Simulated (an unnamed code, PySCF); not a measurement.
# Timings for C4H7ClSi: CCSD(T) and more

C4H7ClSi (SMILES [SiH3]C=CC=CCl) has 13 atoms, and is taken here as neutral and with spin multiplicity 1. A run at the CCSD(T)/def2-SVP level (127 basis functions) needed 17 s in the unnamed code, on 2 threads of an Intel Xeon Platinum 8259CL (Cascade Lake).

Neighbour distances include: C–Cl 1.72 Å, Si–C 1.86 Å, C–C 1.34 to 1.46 Å, Si–H 1.50 Å. NMR calculations, run with PySCF 2.14.0 (with in-house routines). Settings: pcSseg-1 (151 functions); density fitting. Each run used 1 thread of an Intel Xeon at 2.5 GHz.
- PBE: mean C shielding 43.4 ppm, mean H shielding 25.69 ppm, HOMO–LUMO gap 3.44 eV
- PBE0 (continuum solvent, chloroform): mean C shielding 45.4 ppm, mean H shielding 25.69 ppm, HOMO–LUMO gap 5.37 eV

Another geometry was used too. Neighbour distances include: C–Cl 1.72 Å, Si–C 1.86 Å, C–C 1.35 to 1.45 Å, Si–H 1.49 to 1.50 Å. Single points, run with the unnamed code. Hardware for each run: 2 threads of an Intel Xeon Platinum 8259CL (Cascade Lake).
- MP2 (def2-TZVPP, 306 functions; 14 frozen orbitals): 15 s; energy −904.97315 hartree, correlation energy −0.95566 hartree
- CCSD(T) (def2-SVP, 127 functions; 14 frozen orbitals): 17 s; energy −904.44554 hartree, correlation energy −0.86159 hartree

No ratio is drawn from the two times, since the runs differ in settings.

Another geometry was used too. Neighbour distances include: C–Cl 1.72 Å, Si–C 1.88 Å, C–C 1.33 to 1.44 Å, Si–H 1.46 to 1.47 Å. Single point, computed with the unnamed code. Settings: def2-SVP (127 functions); no search from other starts. r²SCAN-D4 took 2.6 s on 2 threads of an Intel Xeon Platinum 8259CL (Cascade Lake). Result: energy −905.78010 hartree, HOMO–LUMO gap 3.88 eV.

The CCSD(T)/def2-SVP run was launched with `dft run input.yaml --threads 2 --pin off --max-ram 5220MiB --events-out events.jsonl --progress --plain --runs-dir runs`.

Each time is the wall time of a single run on a host shared with other jobs, which makes it rough. The times of the unnamed code are those of a development build of December 2026. Unless noted, its times include a search for a lower state from other starts. Results belong to these settings; their convergence is not shown here.
